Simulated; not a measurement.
# BNH5OF at 2 levels of theory: results, times and hardware

BNH5OF has 9 atoms, and is taken here as neutral and with spin multiplicity 1. A geometry optimisation at the PBE0/6-31G* level (70 basis functions) took 46 s, on 1 thread of an AMD EPYC 7R43 (Zen 3). Every run below took under five minutes.

Neighbour distances at the start include: B–F 1.32 Å, B–O 1.38 Å, O–H 0.96 Å, N–H 1.02 to 1.04 Å. No bond of normal length joins BH2OF and NH3, which come within 2.22 Å. Geometry optimisation, run with an electronic-structure code. Settings: 6-31G* (70 functions). PBE0 took 46 s on 1 thread of an AMD EPYC 7R43 (Zen 3). Result: energy −257.50318 hartree, dipole 4.36 D.

Neighbour distances at the start include: B–F 1.33 Å, B–O 1.39 Å, O–H 0.97 Å, N–H 1.03 to 1.04 Å. No bond of normal length joins BH2OF and NH3, which come within 2.22 Å. Geometry optimisation, computed with an electronic-structure code. Settings: def2-SVP (81 functions). PBE-D4 took 80 s on 1 thread of an Arm Neoverse N1. Result: energy −257.31364 hartree, dipole 4.37 D.

The PBE0/6-31G* run was launched with `dft run input.yaml --threads 1 --pin off --max-ram 2048MiB --backend cpu --events-out ev --progress --plain --runs-dir out`.

Times are wall-clock times, each measured once on a host shared with other jobs, which makes it rough. The times of the program are those of a development build of December 2026. Unless noted, its times include a search for a lower state from other starts. The results hold for the settings shown, and need not be converged.
